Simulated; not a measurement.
# BH2SCl2F: results and run times by method

BH2SCl2F has 7 atoms, and is taken here as neutral and with spin multiplicity 1. A geometry optimisation at the CAM-B3LYP-D4/def2-SVP level (92 basis functions) needed 22 s, on 4 threads of an Arm Neoverse V1. Every run below took under a minute.

Neighbour distances at the start: B–Cl 1.74 to 1.75 Å, B–F 1.32 Å, S–H 1.35 to 1.38 Å. No bond of normal length joins BCl2F and H2S, which come within 2.13 Å. Geometry optimisation, computed with an electronic-structure code. Settings: def2-SVP (92 functions). CAM-B3LYP-D4 took 22 s on 4 threads of an Arm Neoverse V1. Result: energy −1444.12030 hartree, dipole 1.21 D.

Neighbour distances at the start: B–Cl 1.75 to 1.83 Å, B–F 1.31 Å, S–H 1.35 to 1.38 Å. No bond of normal length joins BCl2F and H2S, which come within 2.57 Å. Geometry optimisation, run with an electronic-structure code. Settings: def2-SVP (92 functions). r²SCAN took 39 s on 2 threads of an Arm Neoverse V2. Result: energy −1443.98048 hartree, dipole 1.49 D.

The CAM-B3LYP-D4 run was launched with `dft run input.yaml --threads 4 --pin off --max-ram 5120MiB --backend cpu --events-out ev --progress --plain --runs-dir out`.

Each time is the wall time of a single run on a host shared with other jobs, which makes it rough. The times of the program are those of a development build of December 2026. Unless noted, its times include a search for a lower state from other starts. Results belong to these settings; their convergence is not shown here.
